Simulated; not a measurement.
# The cost of calculations on NaSiHClF

NaSiHClF (SMILES F[SiH].[Na][Cl]) has 5 atoms, and is taken here as neutral and with spin multiplicity 1. A run at the CCSD(T)/aug-pcseg-1 level (100 basis functions) took 20 s, on 1 thread of an Intel Xeon at 2.5 GHz (Skylake/Cascade Lake). Every run below took under a minute.

Neighbour distances: Na–Cl 2.36 Å, Si–F 1.61 Å, Si–H 1.54 Å. No bond of normal length joins SiHF and NaCl, which come within 3.64 Å. Single points, run with an electronic-structure code. Hardware for each run: 1 thread of an Intel Xeon at 2.5 GHz (Skylake/Cascade Lake).

| Method | Basis | Energy (hartree) | Correlation energy (hartree) | Wall time | Notes |
| --- | --- | --- | --- | --- | --- |
| PBE-D3(BJ)-ATM | 6-31G* (74 functions) | −1011.88894 | – | 3.6 s |  |
| SVWN5 | 6-31G* (74 functions) | −1008.30949 | – | 1.8 s |  |
| B97M-V | 6-31G* (74 functions) | −1012.17905 | – | 14 s |  |
| r²SCAN-D4 | 6-31G* (74 functions) | −1012.31073 | – | 6.3 s |  |
| HF | 6-31G* (74 functions) | −1010.33824 | – | 1.8 s |  |
| B3LYP | 6-31G* (74 functions) | −1012.49237 | – | 4.2 s |  |
| PBE0 | 6-31G* (74 functions) | −1011.96870 | – | 5.4 s |  |
| ωB97M-V | 6-31G* (74 functions) | −1012.36544 | – | 20 s |  |
| B2PLYP | 6-31G* (74 functions) | −1011.97311 | – | 6.9 s | 12 frozen orbitals |
| MP2 | 6-31G* (74 functions) | −1010.71822 | −0.37998 | 2.6 s | 12 frozen orbitals |
| RPA@PBE | 6-31G* (74 functions) | −1010.92055 | −0.61701 | 7.2 s | 12 frozen orbitals |
| CCSD(T) | 6-31G* (74 functions) | −1010.75643 | −0.41819 | 8.5 s | 12 frozen orbitals |
| CCSD(T) | aug-pcseg-1 (100 functions) | −1010.76087 | −0.46934 | 20 s | 12 frozen orbitals |

With matching settings and hardware, B2PLYP/6-31G* took about 1.9 times as long as PBE-D3(BJ)-ATM/6-31G*, MP2/6-31G* about 0.72 times and RPA@PBE/6-31G* about 2.0 times. A ratio under one can come from fewer iterations or a quieter host. No ratio to PBE-D3(BJ)-ATM/6-31G* is drawn for PBE0/6-31G*, CCSD(T)/6-31G* or CCSD(T)/aug-pcseg-1, because of different settings or possibly different loads on the hosts. MP2/6-31G* gives 91 % of the correlation energy of CCSD(T)/6-31G*.

The CCSD(T)/aug-pcseg-1 run was launched with `dft run input.yaml --threads 1 --pin off --max-ram 2610MiB --events-out events.jsonl --progress --plain --runs-dir runs`.

Each time is the wall time of a single run on a shared host, where other jobs can slow it. The times of the program are those of a development build of December 2026. Unless noted, its times include a search for a lower state from other starts. Results belong to these settings; their convergence is not shown here.
